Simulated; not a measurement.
# How long does CCSDT(Q) take for GeSiH5?

GeSiH5 has 7 atoms, and is taken here with a charge of +1 and with spin multiplicity 1. A run at the CCSDT(Q)/cc-pVDZ level (70 basis functions) took 22 s, on 1 thread of an AMD EPYC 7B13 (Zen 3). Every run below took under a minute.

Neighbour distances: Ge–Si 2.37 Å, Ge–H 1.54 Å, Si–H 1.49 Å. Single points, run with an electronic-structure code. Settings: cc-pVDZ (70 functions). Hardware for each run: 1 thread of an AMD EPYC 7B13 (Zen 3).

| Method | Energy (hartree) | Correlation energy (hartree) | HOMO–LUMO gap (eV) | Wall time | Notes |
| --- | --- | --- | --- | --- | --- |
| LDA | −2364.72079 | – | – | 0.73 s |  |
| PBE | −2368.62335 | – | 2.17 | 1.1 s |  |
| r²SCAN | −2369.05578 | – | – | 2.8 s | also forces |
| HF | −2366.83905 | – | – | 1.8 s | unrestricted |
| B3LYP | −2369.17245 | – | – | 1.8 s |  |
| PBE0 | −2368.71197 | – | 4.21 | 2.3 s | also forces |
| ωB97X-V | −2368.86238 | – | – | 5.5 s |  |
| B2PLYP | −2368.54565 | – | – | 2.7 s | 19 frozen orbitals |
| RPA@PBE | −2367.19596 | −0.39314 | – | 2.1 s | 19 frozen orbitals |
| MRCISD+Q(8,8) | −2367.07087 | – | – | 15 s | frozen core |
| SC-NEVPT2(8,8) | −2367.01972 | – | – | 12 s | frozen core |
| CCSD(T) | −2367.07038 | −0.23133 | – | 3.7 s | 19 frozen orbitals; also forces |
| BCCD(T) | −2367.07040 | −0.23135 | – | 1.8 s | 19 frozen orbitals |
| CCSDT(Q) | −2367.07182 | −0.23276 | – | 22 s | 19 frozen orbitals |

At the same numerical settings on the same kind of machine, SC-NEVPT2(8,8) took about 10 times as long as PBE, BCCD(T) about 1.6 times and CCSDT(Q) about 20 times. No ratio to PBE is drawn for r²SCAN, PBE0 or CCSD(T), since the runs differ in settings. CCSDT(Q) lies 1.44 millihartree below CCSD(T).

The CCSDT(Q) run was launched with `dft run in.yaml --threads 1 --pin off --events-out ev --progress --plain --max-ram 2393MiB`.

Each time is the wall time of a single run on a host shared with other jobs, which makes it rough. The times of the program are those of a development build of December 2026. Unless noted, its times include a search for a lower state from other starts. The results hold for the settings shown, and need not be converged.
